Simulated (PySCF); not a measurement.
# How long does PBE0 take for C8H10FN?

C8H10FN (SMILES C=C(C#N)C(C)=C(C)CF) has 20 atoms, and is taken here as neutral and with spin multiplicity 1. A run at the PBE0/def2-SVP level (190 basis functions) needed 14 s in PySCF, on 1 thread of an AMD EPYC 7B13 (Zen 3).

Neighbour distances: C–F 1.37 Å, C–N 1.15 Å, C–C 1.33 to 1.51 Å, C–H 1.08 to 1.10 Å. NMR calculation, run with PySCF 2.14.0 (with in-house routines). Settings: pcSseg-1 (220 functions); density fitting; continuum solvent, tetrahydrofuran. WP04 took 39 s on 1 thread of an AMD EPYC 7B13 (Zen 3). Result: mean C shielding 74.1 ppm, mean H shielding 28.57 ppm, HOMO–LUMO gap 4.59 eV.

The geometry is the same as above. Single point, computed with PySCF 2.14.0 (with in-house routines). Settings: def2-SVP (190 functions); density fitting; continuum solvent, tetrahydrofuran. PBE0 took 14 s on 1 thread of an AMD EPYC 7B13 (Zen 3). Result: energy −464.52796 hartree, HOMO–LUMO gap 5.57 eV, dipole 6.63 D.

Each time is the wall time of a single run on a host shared with other jobs, which makes it rough. The results hold for the settings shown, and need not be converged.
